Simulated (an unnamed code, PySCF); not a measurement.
# What PBE cost for C5H6O2

C5H6O2 (SMILES COc1ccco1) has 13 atoms, and is taken here as neutral and with spin multiplicity 1.

Neighbour distances: C–O 1.33 to 1.42 Å, C–C 1.35 to 1.43 Å, C–H 1.08 to 1.09 Å. Single points, computed with the unnamed code. Settings: def2-TZVPP. Each run used 4 threads of an Intel Xeon at 2.5 GHz (Skylake/Cascade Lake).

| Method | Energy (hartree) | Wall time | Notes |
| --- | --- | --- | --- |
| LDA | −341.83523 | 5.2 s |  |
| PBE-D4 | −344.28614 | 8.7 s |  |
| r²SCAN-D4 | −344.49836 | 14 s |  |
| B3LYP-D4 | −344.70298 | 12 s |  |
| PBE0-D4 | −344.29969 | 9.9 s |  |
| ωB97M-V | −344.55980 | 26 s |  |
| B2PLYP | −344.41172 | 24 s | 7 frozen orbitals |

On like hardware and at like settings, r²SCAN-D4 took about 1.6 times as long as PBE-D4, ωB97M-V about 3.0 times and B2PLYP about 2.8 times.

Neighbour distances: C–O 1.33 to 1.42 Å, C–C 1.35 to 1.43 Å, C–H 1.08 to 1.09 Å. NMR calculations, computed with PySCF 2.14.0 (with in-house routines). Settings: pcSseg-2 (336 functions); density fitting. Hardware for each run: 1 thread of an Intel Xeon 6975P-C (Granite Rapids).

| Method | Mean C shielding (ppm) | Mean H shielding (ppm) | HOMO–LUMO gap (eV) |
| --- | --- | --- | --- |
| KT3 | 76.3 | 26.54 | 4.55 |
| ωB97X-D | 70.0 | 26.52 | 10.04 |

With matching settings and hardware, ωB97X-D took about as long as KT3.

The B2PLYP/def2-TZVPP run was launched with `dft run input.yaml --threads 4 --pin off --max-ram 10240MiB --backend cpu --events-out ev --progress --plain --runs-dir out`.

Times are wall-clock times, each measured once on a shared host, where other jobs can slow it. The unnamed code was a development build of December 2026, and later builds may differ in speed. Unless noted, its times include a search for a lower state from other starts. The results hold for the settings shown, and need not be converged.
